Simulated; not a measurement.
# What HF and r²SCAN cost for C3HBeZn

C3HBeZn (SMILES [C]1=[C]2[CH+][Be-]2[Zn]1) has 6 atoms, and is taken here as neutral and with spin multiplicity 2. A run at the r²SCAN-D4/def2-SVP level (87 basis functions) finished in 3.3 s, on 2 threads of an Intel Xeon Platinum 8375C (Ice Lake). Every run below took under a minute.

Neighbour distances include: Zn–C 2.07 Å, Be–Zn 2.12 Å, C–C 1.26 to 1.35 Å, Be–C 1.66 to 2.02 Å. Single points, run with an electronic-structure code. Settings: unrestricted. Each run used 2 threads of an Intel Xeon Platinum 8375C (Ice Lake).
- r²SCAN-D4 (def2-SVP, 87 functions; no search from other starts): 3.3 s; energy −1908.42957 hartree
- HF (STO-3G, 39 functions): 14 s; energy −1884.53485 hartree

No cost ratio is given, since the runs differ in settings. ⟨S²⟩ of the unrestricted determinant reaches 3.01, against 0.75 for a pure spin state.

The r²SCAN-D4/def2-SVP run was launched with `dft run input.yaml --threads 2 --pin off --max-ram 4350MiB --events-out events.jsonl --progress --plain --runs-dir runs`.

Each time is the wall time of a single run on a host shared with other jobs, which makes it rough. The times of the program are those of a development build of December 2026. Unless noted, its times include a search for a lower state from other starts. Results belong to these settings; their convergence is not shown here.
